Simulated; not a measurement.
C2H5FO2Si at 3 levels of theory: results, times and hardware

C2H5FO2Si (SMILES O=CCO[SiH2]F) has 11 atoms, and is taken here as neutral and with spin multiplicity 1. A run at the CCSD(T)/def2-SVP level (113 basis functions) needed 23 s, on 2 threads of an Intel Xeon at 2.7 GHz. Every run below took under a minute.

Neighbour distances include: Si–F 1.62 Å, Si–O 1.65 Å, C–O 1.20 to 1.40 Å, C–C 1.51 Å. Single points, computed with an electronic-structure code. Hardware for each run: 2 threads of an Intel Xeon at 2.7 GHz.

Method   Basis                       Energy (hartree)  Correlation energy (hartree)  Wall time  Notes
MP2      def2-TZVPP (267 functions)  −618.14593        −1.15352                      15 s       10 frozen orbitals
CCSD(T)  def2-SVP (113 functions)    −617.44907        −0.97179                      23 s       10 frozen orbitals

No ratio is drawn from the two times, since the runs differ in settings.

Another geometry was used too. Neighbour distances include: Si–F 1.59 Å, Si–O 1.61 Å, C–O 1.20 to 1.39 Å, C–C 1.51 Å. Single point, run with an electronic-structure code. Settings: def2-SVP (113 functions); no search from other starts. r²SCAN-D4 took 2.4 s on 2 threads of an Intel Xeon at 2.7 GHz. Result: energy −618.53087 hartree.

The CCSD(T)/def2-SVP run was launched with:
    dft run input.yaml --threads 2 --pin off --max-ram 4350MiB --events-out events.jsonl --progress --plain --runs-dir runs

Each time is the wall time of a single run on a shared host, where other jobs can slow it. The program was a development build of December 2026, and later builds may differ in speed. Unless noted, its times include a search for a lower state from other starts. The results hold for the settings shown, and need not be converged.
